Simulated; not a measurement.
# The cost of calculations on Ga2H2Cl2F2

Ga2H2Cl2F2 (SMILES [F][GaH-]1[Cl+][GaH-]([F])[Cl+]1) has 8 atoms, and is taken here as neutral and with spin multiplicity 1. A run at the CCSD(T)/def2-SVP level (138 basis functions) needed 26 s, on 4 threads of an Arm Neoverse V1. Every run below took under a minute.

Neighbour distances: Ga–Cl 2.33 Å, Ga–F 1.74 Å, Ga–H 1.54 Å. Single points, computed with an electronic-structure code. Each run used 4 threads of an Arm Neoverse V1.

| Method | Basis | Energy (hartree) | Correlation energy (hartree) | HOMO–LUMO gap (eV) | Dipole (D) | Wall time | Notes |
| --- | --- | --- | --- | --- | --- | --- | --- |
| LDA | def2-TZVPP (270 functions) | −4961.03992 | – | 6.37 | – | 2.2 s |  |
| revPBE-D4 | def2-TZVPP (270 functions) | −4970.83217 | – | 6.59 | – | 3.6 s |  |
| B97M-V | def2-TZVPP (270 functions) | −4970.29583 | – | 7.31 | – | 15 s |  |
| r²SCAN-D4 | def2-TZVPP (270 functions) | −4971.18747 | – | 7.23 | 3.64 | 10 s | also forces |
| CAM-B3LYP-D4 | def2-TZVPP (270 functions) | −4971.57149 | – | 11.39 | – | 10 s |  |
| HSE06-D4 | def2-TZVPP (270 functions) | −4970.32351 | – | 8.25 | – | 9.5 s |  |
| PBE0-D4 | def2-TZVPP (270 functions) | −4970.34817 | – | 9.03 | – | 9.0 s |  |
| B2PLYP | def2-TZVPP (270 functions) | −4970.24976 | – | – | – | 12 s | 30 frozen orbitals |
| MP2 | def2-TZVPP (270 functions) | −4967.22570 | −1.33958 | – | – | 8.0 s | 30 frozen orbitals |
| RPA@PBE | def2-TZVPP (270 functions) | −4967.83138 | −2.06592 | – | – | 9.5 s | 30 frozen orbitals |
| CCSD(T) | def2-SVP (138 functions) | −4965.92901 | −1.10889 | – | – | 26 s | 30 frozen orbitals |

On like hardware and at like settings, B2PLYP/def2-TZVPP took about 5.3 times as long as LDA/def2-TZVPP, MP2/def2-TZVPP about 3.7 times and RPA@PBE/def2-TZVPP about 4.4 times. No ratio to LDA/def2-TZVPP is drawn for r²SCAN-D4/def2-TZVPP or CCSD(T)/def2-SVP, since the runs differ in settings.

The CCSD(T)/def2-SVP run was launched with `dft run in.yaml --threads 4 --pin off --events-out ev --progress --plain --max-ram 10444MiB`.

Each time is the wall time of a single run on a host shared with other jobs, which makes it rough. The program was a development build of December 2026, and later builds may differ in speed. Unless noted, its times include a search for a lower state from other starts. The results hold for the settings shown, and need not be converged.
